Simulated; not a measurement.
# How long does HSE06 take for MnSi96C95?

The system is a supercell of composition MnSi96C95 with a charge of −1 per cell. A run at the HSE06 level (192 atoms, 1×1×1 shifted k mesh) needed 91 s, on one NVIDIA GB200 GPU and 8 threads of an Arm Neoverse V2. Every run below took under five minutes.

Cell: 192 atoms, edges of 12.312, 15.994 and 10.076 Å, angles of 90°, 10.33 Å³ per atom. Single point with forces, populations and analysis of states, computed with an electronic-structure code. Settings: plane waves to 420 eV with PAW; a 1×1×1 shifted k mesh; no spin polarisation; symmetry off. HSE06 took 91 s on one NVIDIA GB200 GPU and 8 threads of an Arm Neoverse V2. Result: gap 1.92 eV, largest force 0.210 eV/Å.

Starting cell: 192 atoms, edges of 12.312, 15.994 and 10.076 Å, angles of 90°, 10.33 Å³ per atom. Its atoms' positions may differ from those above. Relaxation of the atoms, computed with an electronic-structure code. Further output: populations. Settings: plane waves to 420 eV with PAW; a 1×1×1 shifted k mesh; no spin polarisation; symmetry off. PBEsol took 10 s on one NVIDIA GB200 GPU and 8 threads of an Arm Neoverse V2. Result: gap 0.81 eV.

The HSE06 run was launched with `dft run in.yaml --threads 8 --pin off --max-ram 118750MiB --runs-dir r --events-out ev --progress --plain --backend cuda --devices 0, --max-vram 170GiB`.

Each time is the wall time of a single run on a shared host, where other jobs can slow it. Other jobs may have used the GPU too. The times of the program are those of a development build of December 2026. Gaps lie between the cell's highest filled and lowest empty level on the k mesh. Results belong to these settings; their convergence is not shown here.
